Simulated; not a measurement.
# Timings for CH4ClIn: PBE, CCSD(T) and more

CH4ClIn has 7 atoms, and is taken here as neutral and with spin multiplicity 1. A run at the CCSD(T)/def2-TZVPP level (179 basis functions) finished in 20 s, on 2 threads of an Intel Xeon 6975P-C (Granite Rapids). Every run below took under a minute.

Neighbour distances: In–Cl 2.36 Å, In–C 2.13 Å, In–H 1.71 Å, C–H 1.09 Å. Single points, run with an electronic-structure code. Settings: core potential. Hardware for each run: 2 threads of an Intel Xeon 6975P-C (Granite Rapids).

| Method | Basis | Energy (hartree) | Correlation energy (hartree) | HOMO–LUMO gap (eV) | Wall time | Notes |
| --- | --- | --- | --- | --- | --- | --- |
| BLYP-D4 | def2-TZVPP (179 functions) | −690.85134 | – | – | 1.2 s |  |
| PBE-D4 | def2-TZVPP (179 functions) | −690.67255 | – | – | 1.1 s |  |
| B97M-V | def2-TZVPP (179 functions) | −690.80396 | – | – | 4.7 s |  |
| r²SCAN-D4 | def2-TZVPP (179 functions) | −690.93353 | – | – | 2.2 s |  |
| B3LYP-D4 | def2-TZVPP (179 functions) | −691.01339 | – | – | 1.6 s |  |
| PBE0-D4 | def2-TZVPP (179 functions) | −690.71835 | – | 6.28 | 2.2 s |  |
| ωB97M-V | def2-TZVPP (179 functions) | −690.81218 | – | – | 4.7 s |  |
| B2PLYP | def2-TZVPP (179 functions) | −690.53242 | – | – | 3.1 s | 10 frozen orbitals |
| MP2 | def2-QZVPP (329 functions) | −689.87435 | −0.87858 | – | 9.0 s | 10 frozen orbitals |
| RPA@PBE | def2-TZVPP (179 functions) | −689.97813 | −1.04232 | – | 3.3 s | 10 frozen orbitals |
| CCSD(T) | def2-TZVPP (179 functions) | −689.69185 | −0.71235 | – | 20 s | 10 frozen orbitals |

At the same numerical settings on the same kind of machine, B2PLYP/def2-TZVPP took about 2.8 times as long as PBE-D4/def2-TZVPP, RPA@PBE/def2-TZVPP about 3.0 times and CCSD(T)/def2-TZVPP about 18 times. No ratio to PBE-D4/def2-TZVPP is drawn for MP2/def2-QZVPP, since the runs differ in settings.

The CCSD(T)/def2-TZVPP run was launched with `dft run in.yaml --threads 2 --pin off --events-out ev --progress --plain --max-ram 4352MiB`.

Each time is the wall time of a single run on a shared host, where other jobs can slow it. The program was a development build of December 2026, and later builds may differ in speed. Unless noted, its times include a search for a lower state from other starts. Results belong to these settings; their convergence is not shown here.
